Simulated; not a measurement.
# What r²SCAN and CCSD(T) cost for C6H4N2S

C6H4N2S (SMILES C=Cc1nc(C#N)cs1) has 13 atoms, and is taken here as neutral and with spin multiplicity 1. A run at the CCSD(T)/def2-SVP level (150 basis functions) finished in 2.0 min, on 2 threads of an Intel Xeon at 2.5 GHz (Skylake/Cascade Lake). Every run below took under five minutes.

Neighbour distances: C–S 1.72 to 1.77 Å, C–N 1.16 to 1.37 Å, C–C 1.34 to 1.46 Å, C–H 1.09 Å. Single points, run with an electronic-structure code. Hardware for each run: 2 threads of an Intel Xeon at 2.5 GHz (Skylake/Cascade Lake).

| Method | Basis | Energy (hartree) | Correlation energy (hartree) | Wall time | Notes |
| --- | --- | --- | --- | --- | --- |
| MP2 | def2-TZVPP (346 functions) | −737.54470 | −1.48903 | 63 s | 13 frozen orbitals |
| CCSD(T) | def2-SVP (150 functions) | −736.84695 | −1.31477 | 2.0 min | 13 frozen orbitals |

No cost ratio is given, since the runs differ in settings.

Another geometry was used too. Neighbour distances: C–S 1.71 to 1.77 Å, C–N 1.15 to 1.35 Å, C–C 1.33 to 1.44 Å, C–H 1.07 to 1.08 Å. Single point, run with an electronic-structure code. Settings: def2-SVP (150 functions); no search from other starts. r²SCAN-D4 took 7.2 s on 2 threads of an Intel Xeon at 2.5 GHz (Skylake/Cascade Lake). Result: energy −738.09924 hartree, HOMO–LUMO gap 3.62 eV.

The CCSD(T)/def2-SVP run was launched with `dft run input.yaml --threads 2 --pin off --max-ram 5220MiB --events-out events.jsonl --progress --plain --runs-dir runs`.

Each time is the wall time of a single run on a shared host, where other jobs can slow it. The times of the program are those of a development build of December 2026. Unless noted, its times include a search for a lower state from other starts. Results belong to these settings; their convergence is not shown here.
